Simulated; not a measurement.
# C2H7OSi: results and run times by method

C2H7OSi (SMILES C[Si](C)O) has 11 atoms, and is taken here as neutral and with spin multiplicity 2. A run at the CCSD(T)/def2-TZVPP level (233 basis functions) needed 15 min, on 4 threads of an Arm Neoverse V2.

Neighbour distances: Si–O 1.66 Å, Si–C 1.87 to 1.88 Å, O–H 0.96 Å, C–H 1.09 to 1.10 Å. Single points, computed with an electronic-structure code. Settings: unrestricted. Each one ran with 4 threads of an Arm Neoverse V2.

| Method | Basis | Energy (hartree) | Correlation energy (hartree) | Dipole (D) | Wall time | Notes |
| --- | --- | --- | --- | --- | --- | --- |
| LDA | def2-TZVPP (233 functions) | −442.76258 | – | – | 1.4 s |  |
| BLYP-D4 | def2-TZVPP (233 functions) | −445.18697 | – | – | 2.5 s |  |
| B97M-V | def2-TZVPP (233 functions) | −445.13998 | – | – | 10 s |  |
| r²SCAN-D4 | def2-TZVPP (233 functions) | −445.12810 | – | 1.10 | 6.0 s | also forces |
| HSE06-D4 | def2-TZVPP (233 functions) | −444.92536 | – | – | 3.8 s |  |
| PBE0-D4 | def2-TZVPP (233 functions) | −444.94102 | – | – | 3.7 s |  |
| r²SCAN0-D4 | def2-TZVPP (233 functions) | −445.10766 | – | – | 6.5 s |  |
| B2PLYP | def2-TZVPP (233 functions) | −444.98858 | – | – | 5.5 s | 8 frozen orbitals |
| MP2 | def2-QZVPP (451 functions) | −444.48334 | −0.75175 | – | 20 s | 8 frozen orbitals |
| RPA@PBE | def2-TZVPP (233 functions) | −444.84611 | −1.17844 | – | 6.5 s | 8 frozen orbitals |
| CCSD(T) | def2-TZVPP (233 functions) | −444.48275 | −0.76824 | – | 15 min | 8 frozen orbitals |

No ratio to LDA/def2-TZVPP is drawn for the higher levels, because of different settings or searches for a lower state.

The CCSD(T)/def2-TZVPP run was launched with `dft run in.yaml --threads 4 --pin off --events-out ev --progress --plain --max-ram 10444MiB`.

Times are wall-clock times, each measured once on a host shared with other jobs, which makes it rough. The program was a development build of December 2026, and later builds may differ in speed. Unless noted, its times include a search for a lower state from other starts. Results belong to these settings; their convergence is not shown here.
